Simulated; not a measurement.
# Timings for GaSi2NH6F2: MP2 and CCSD(T)

GaSi2NH6F2 has 12 atoms, and is taken here as neutral and with spin multiplicity 1. A run at the CCSD(T)/def2-SVP level (140 basis functions) finished in 45 s, on 2 threads of an Arm Neoverse V1. Every run below took under a minute.

Neighbour distances include: Ga–Si 2.79 Å, Ga–F 1.76 to 2.23 Å, Ga–N 1.90 Å, Si–F 1.69 Å. Single points, run with an electronic-structure code. Each run used 2 threads of an Arm Neoverse V1.
- MP2 (def2-TZVPP, 309 functions; 22 frozen orbitals): 17 s; energy −2759.43729 hartree, correlation energy −1.18187 hartree
- CCSD(T) (def2-SVP, 140 functions; 22 frozen orbitals): 45 s; energy −2758.47988 hartree, correlation energy −1.00655 hartree

No cost ratio is given, since the runs differ in settings.

The CCSD(T)/def2-SVP run was launched with `dft run input.yaml --threads 2 --pin off --max-ram 6090MiB --events-out events.jsonl --progress --plain --runs-dir runs`.

Times are wall-clock times, each measured once on a shared host, where other jobs can slow it. The times of the program are those of a development build of December 2026. Unless noted, its times include a search for a lower state from other starts. The results hold for the settings shown, and need not be converged.
